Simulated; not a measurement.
# How long does r²SCAN take for LiC18?

The system is a crystal of composition LiC18. A relaxation of cell and atoms at the r²SCAN+rVV10 level (19 atoms, 15×15×6 k mesh) took 5.8 min, on 4 threads of an Arm Neoverse V1.

Starting cell: 19 atoms, space group P-62m, edges of 4.261, 4.261 and 10.400 Å, angles of 90°, 90° and 120°, 8.61 Å³ per atom. Relaxations of cell and atoms, computed with an electronic-structure code. Further output: fields on a grid. Settings: a 15×15×6 k mesh; no spin polarisation. Each one ran with 4 threads of an Arm Neoverse V1.

| Method | Basis | Relaxed volume (Å³/atom) | Gap (eV) | Wall time |
| --- | --- | --- | --- | --- |
| LDA | PAW, 420 eV | 8.41 | none | 4.3 min |
| PBE | PAW, 420 eV | 10.26 | none | 12 min |
| r²SCAN+rVV10 | PAW, 500 eV | 8.58 | none | 5.8 min |

No ratio to PBE is drawn for r²SCAN+rVV10, since the runs differ in settings.

The r²SCAN+rVV10 run was launched with `dft run input.yaml --threads 4 --pin off --max-ram 14336MiB --backend cpu --events-out ev --progress --plain --runs-dir out`.

Each time is the wall time of a single run on a shared host, where other jobs can slow it. The program was a development build of December 2026, and later builds may differ in speed. Results belong to these settings; their convergence is not shown here.
